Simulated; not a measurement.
# The cost of calculations on CH9BSSi

CH9BSSi (SMILES [BH3-][SH+][SiH2]C) has 13 atoms, and is taken here as neutral and with spin multiplicity 3, which need not be its ground state. A run at the PBE0/def2-TZVPD level (244 basis functions) finished in 83 s, on 2 threads of an Intel Xeon at 2.5 GHz (Skylake/Cascade Lake). Every run below took under five minutes.

Neighbour distances include: Si–S 2.22 Å, B–S 2.07 Å, Si–C 1.87 Å, S–H 1.36 Å. Single point, computed with an electronic-structure code. Settings: def2-TZVPD (244 functions); unrestricted. PBE0 took 83 s on 2 threads of an Intel Xeon at 2.5 GHz (Skylake/Cascade Lake). Result: energy −755.53000 hartree.

Another geometry was used too. Neighbour distances include: Si–S 2.22 Å, B–S 2.03 Å, Si–C 1.89 Å, S–H 1.33 Å. Single point, run with an electronic-structure code. Settings: def2-SVP (109 functions); unrestricted; no search from other starts. r²SCAN-D4 took 6.6 s on 2 threads of an Intel Xeon at 2.5 GHz (Skylake/Cascade Lake). Result: energy −755.45577 hartree.

The PBE0/def2-TZVPD run was launched with `dft run input.yaml --threads 2 --pin off --max-ram 4350MiB --events-out events.jsonl --progress --plain --runs-dir runs`.

Each time is the wall time of a single run on a host shared with other jobs, which makes it rough. The times of the program are those of a development build of December 2026. Unless noted, its times include a search for a lower state from other starts. Results belong to these settings; their convergence is not shown here.
